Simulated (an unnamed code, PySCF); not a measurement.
The cost of calculations on C4H4F2

C4H4F2 (SMILES C=C(F)C=CF) has 10 atoms, and is taken here as neutral and with spin multiplicity 1. A run at the CCSD(T)/def2-TZVPP level (242 basis functions) took 2.7 min in the unnamed code, on 4 threads of an Arm Neoverse V1.

Neighbour distances: C–F 1.33 to 1.35 Å, C–C 1.33 to 1.44 Å, C–H 1.08 Å. Single points, run with the unnamed code. Each one ran with 4 threads of an Arm Neoverse V1.

Method     Basis                       Energy (hartree)  Correlation energy (hartree)  HOMO–LUMO gap (eV)  Dipole (D)  Wall time  Notes
LDA        def2-TZVPP (242 functions)  −351.91827        –                             3.92                –           1.1 s
BLYP-D4    def2-TZVPP (242 functions)  −354.55532        –                             3.93                –           1.7 s
B97M-V     def2-TZVPP (242 functions)  −354.55047        –                             4.38                –           7.5 s
r²SCAN-D4  def2-TZVPP (242 functions)  −354.44312        –                             4.29                0.81        3.9 s      also forces
HSE06-D4   def2-TZVPP (242 functions)  −354.22459        –                             5.18                –           2.4 s
LC-ωPBE    def2-TZVPP (242 functions)  −354.39165        –                             10.74               –           2.1 s
PBE0-D4    def2-TZVPP (242 functions)  −354.24156        –                             5.95                –           2.1 s
PBE-QIDH   def2-TZVPP (242 functions)  −354.18132        –                             –                   –           5.5 s      6 frozen orbitals
MP2        def2-QZVPP (462 functions)  −354.00253        −1.21316                      –                   –           20 s       6 frozen orbitals
RPA@PBE    def2-TZVPP (242 functions)  −354.46373        −1.75801                      –                   –           4.7 s      6 frozen orbitals
CCSD(T)    def2-TZVPP (242 functions)  −353.97155        −1.19756                      –                   –           2.7 min    6 frozen orbitals

On like hardware and at like settings, PBE-QIDH/def2-TZVPP took about 5.2 times as long as LDA/def2-TZVPP, RPA@PBE/def2-TZVPP about 4.5 times and CCSD(T)/def2-TZVPP about 160 times. No ratio to LDA/def2-TZVPP is drawn for r²SCAN-D4/def2-TZVPP or MP2/def2-QZVPP, since the runs differ in settings.

Another geometry was used too. Neighbour distances: C–F 1.34 to 1.35 Å, C–C 1.33 to 1.45 Å, C–H 1.07 to 1.08 Å. NMR calculations, computed with PySCF 2.14.0 (with in-house routines). Settings: density fitting. Each one ran with 1 thread of an Arm Neoverse V1.

Method  Basis                        Mean C shielding (ppm)  Mean H shielding (ppm)  HOMO–LUMO gap (eV)  Notes
B97-D   pcSseg-1 (122 functions)     50.2                    26.26                   4.01                also field gradients and a triplet excitation
PBE0    aug-cc-pVDZ (174 functions)  68.1                    25.71                   5.92                continuum solvent, acetone

The CCSD(T)/def2-TZVPP run was launched with:
    dft run in.yaml --threads 4 --pin off --events-out ev --progress --plain --max-ram 10444MiB

Each time is the wall time of a single run on a shared host, where other jobs can slow it. The unnamed code was a development build of December 2026, and later builds may differ in speed. Unless noted, its times include a search for a lower state from other starts. The results hold for the settings shown, and need not be converged.
